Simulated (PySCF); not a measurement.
# How long does B3LYP take for C7H5LaN2?

C7H5LaN2 has 15 atoms, and is taken here as neutral and with spin multiplicity 1. A run at the B3LYP level (184 basis functions) finished in 8.0 s in PySCF, on 4 threads of an AMD EPYC 9R45 (Zen 5), building on an earlier run. Every run below took under ten seconds.

Neighbour distances: La–C 2.51 to 2.76 Å, C–N 1.17 Å, C–C 1.41 to 1.42 Å, C–H 1.09 Å. Single points with forces, computed with PySCF 2.14.0. Settings: La lcecp-1-SVP with ECP46, C def2-SVP, H def2-SVP, N def2-SVP (184 functions); density fitting; started from an earlier run. Hardware for each run: 4 threads of an AMD EPYC 9R45 (Zen 5).

| Method | Energy (hartree) | HOMO–LUMO gap (eV) | Dipole (D) | Wall time |
| --- | --- | --- | --- | --- |
| BLYP | −410.41952 | 3.20 | 6.79 | 9.0 s |
| B3LYP | −410.59938 | 4.59 | 7.04 | 8.0 s |

No ratio is drawn from the two times, because of a start from an earlier run.

The B3LYP run was launched with `OMP_NUM_THREADS=4 python run.py`.

Times are wall-clock times, each measured once on a host shared with other jobs, which makes it rough. The results hold for the settings shown, and need not be converged.
